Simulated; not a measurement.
What PBEsol and HSE06 cost for Hf31InO64

The system is a supercell of composition Hf31InO64. A run at the HSE06 level (96 atoms, 1×1×1 shifted k mesh) needed 2.1 min, on one NVIDIA GB200 GPU and 8 threads of an Arm Neoverse V2. Every run below took under five minutes.

Cell: 96 atoms, edges of 10.457, 10.035 and 10.083 Å, angles of 90°, 11.02 Å³ per atom. Single point with forces, populations and analysis of states, computed with an electronic-structure code. Settings: plane waves to 420 eV with PAW; a 1×1×1 shifted k mesh; spin-polarised; symmetry off. HSE06 took 2.1 min on one NVIDIA GB200 GPU and 8 threads of an Arm Neoverse V2. Result: gap 0.30 eV, largest force 0.548 eV/Å, net moment 1.00 μB.

At one k point in this cell, the results of HSE06 may be off. The forces show that the atoms are well away from equilibrium.

Starting cell: 96 atoms, edges of 10.457, 10.035 and 10.083 Å, angles of 90°, 11.02 Å³ per atom. Its atoms' positions may differ from those above. Relaxation of the atoms, computed with an electronic-structure code. Further output: populations. Settings: plane waves to 420 eV with PAW; a 1×1×1 shifted k mesh; spin-polarised; symmetry off. PBEsol took 12 s on one NVIDIA GB200 GPU and 8 threads of an Arm Neoverse V2. Result: gap 0.04 eV, net moment 0.98 μB.

The HSE06 run was launched with:
    dft run in.yaml --threads 8 --pin off --max-ram 118750MiB --runs-dir r --events-out ev --progress --plain --backend cuda --devices 0, --max-vram 170GiB

Each time is the wall time of a single run on a shared host, where other jobs can slow it. Other jobs may have used the GPU too. The times of the program are those of a development build of December 2026. With spin, its times can include a search for a lower state. Gaps lie between the cell's highest filled and lowest empty level on the k mesh. The results hold for the settings shown, and need not be converged.
